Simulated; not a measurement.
Timings for Si11AsN15: PBE, HSE06 and more

The system is a supercell of composition Si11AsN15. A run at the HSE06 level (27 atoms, 1×1×1 shifted k mesh) took 17 s, on 8 threads of an Arm Neoverse N1, building on an earlier run. Every run below took under a minute.

Cell: 27 atoms, edges of 7.663, 7.663 and 5.852 Å, angles of 90°, 90° and 120°, 11.02 Å³ per atom. Single points with forces, run with an electronic-structure code. Settings: a 1×1×1 shifted k mesh; no spin polarisation. Each one ran with 8 threads of an Arm Neoverse N1.

Method  Basis                         Gap (eV)  Largest force (eV/Å)  Wall time  Notes
PBE     PAW (an earlier set), 550 eV  2.25      0.019                 3.1 s
r²SCAN  PAW (an earlier set), 500 eV  2.57      0.609                 4.7 s
HSE06   PAW (an earlier set), 420 eV  3.30      0.801                 17 s       started from an earlier run; also populations and analysis of states

No ratio to PBE is drawn for r²SCAN or HSE06, since the runs differ in settings.

The HSE06 run was launched with:
    dft run input.yaml --threads 8 --pin off --max-ram 19783MiB --backend cpu --events-out ev --progress --plain --runs-dir out

Times are wall-clock times, each measured once on a host shared with other jobs, which makes it rough. The times of the program are those of a development build of December 2026. Gaps lie between the cell's highest filled and lowest empty level on the k mesh. The 1×1×1 mesh is coarse, and a denser one would cost more. Results belong to these settings; their convergence is not shown here.
